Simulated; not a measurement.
# The cost of calculations on CH4AlNSn

CH4AlNSn (SMILES [AlH2][N]=[C]=[SnH2]) has 8 atoms, and is taken here as neutral and with spin multiplicity 1. A run at the r²SCAN-D4/def2-SVP level (92 basis functions) needed 6.3 s, on 1 thread of an AMD EPYC (Zen 3). Every run below took under ten seconds.

Neighbour distances include: Sn–C 2.23 Å, Al–N 1.82 Å, C–N 1.18 Å, Sn–H 1.80 to 1.81 Å. Single points, computed with an electronic-structure code. Each run used 1 thread of an AMD EPYC (Zen 3).

| Method | Basis | Energy (hartree) | Wall time | Notes |
| --- | --- | --- | --- | --- |
| r²SCAN-D4 | def2-SVP (92 functions) | −551.79380 | 6.3 s | no search from other starts; core potential |
| HF | STO-3G (50 functions) | −6295.74007 | 3.0 s |  |

No cost ratio is given, since the runs differ in settings. A busy host probably lengthened the run of HF/STO-3G.

The r²SCAN-D4/def2-SVP run was launched with `dft run input.yaml --threads 1 --pin off --max-ram 2610MiB --events-out events.jsonl --progress --plain --runs-dir runs`.

Times are wall-clock times, each measured once on a host shared with other jobs, which makes it rough. The times of the program are those of a development build of December 2026. Unless noted, its times include a search for a lower state from other starts. The results hold for the settings shown, and need not be converged.
